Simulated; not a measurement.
# Al2H2Br2F2 at 11 levels of theory: results, times and hardware

Al2H2Br2F2 (SMILES [F][AlH-]1[Br+][AlH-]([F])[Br+]1) has 8 atoms, and is taken here as neutral and with spin multiplicity 1. A run at the CCSD(T)/def2-SVP level (138 basis functions) finished in 11 s, on 4 threads of an Intel Xeon 6975P-C (Granite Rapids).

Neighbour distances: Al–Br 2.44 Å, Al–F 1.65 Å, Al–H 1.56 Å. Single points, run with an electronic-structure code. Hardware for each run: 4 threads of an Intel Xeon 6975P-C (Granite Rapids).

| Method | Basis | Energy (hartree) | Correlation energy (hartree) | HOMO–LUMO gap (eV) | Wall time | Notes |
| --- | --- | --- | --- | --- | --- | --- |
| LDA | def2-TZVPP (270 functions) | −5823.98738 | – | 6.29 | 2.0 s |  |
| revPBE-D4 | def2-TZVPP (270 functions) | −5833.87365 | – | 6.60 | 1.6 s |  |
| B97M-V | def2-TZVPP (270 functions) | −5833.37597 | – | 7.21 | 5.5 s |  |
| r²SCAN-D4 | def2-TZVPP (270 functions) | −5834.32901 | – | 7.26 | 3.4 s | also forces |
| HSE06-D4 | def2-TZVPP (270 functions) | −5833.46521 | – | 7.82 | 3.9 s |  |
| LC-ωPBE | def2-TZVPP (270 functions) | −5833.50289 | – | 13.37 | 2.6 s |  |
| PBE0-D4 | def2-TZVPP (270 functions) | −5833.47681 | – | 8.58 | 3.4 s |  |
| B2PLYP | def2-TZVPP (270 functions) | −5833.38637 | – | – | 5.5 s | 30 frozen orbitals |
| MP2 | def2-TZVPP (270 functions) | −5830.36183 | −1.21603 | – | 4.3 s | 30 frozen orbitals |
| RPA@PBE | def2-TZVPP (270 functions) | −5830.90994 | −1.85047 | – | 4.3 s | 30 frozen orbitals |
| CCSD(T) | def2-SVP (138 functions) | −5829.08725 | −1.00422 | – | 11 s | 30 frozen orbitals |

With matching settings and hardware, B2PLYP/def2-TZVPP took about 2.7 times as long as LDA/def2-TZVPP, MP2/def2-TZVPP about 2.1 times and RPA@PBE/def2-TZVPP about 2.1 times. No ratio to LDA/def2-TZVPP is drawn for r²SCAN-D4/def2-TZVPP or CCSD(T)/def2-SVP, since the runs differ in settings.

The CCSD(T)/def2-SVP run was launched with `dft run in.yaml --threads 4 --pin off --events-out ev --progress --plain --max-ram 11315MiB`.

Times are wall-clock times, each measured once on a host shared with other jobs, which makes it rough. The program was a development build of December 2026, and later builds may differ in speed. Unless noted, its times include a search for a lower state from other starts. The results hold for the settings shown, and need not be converged.
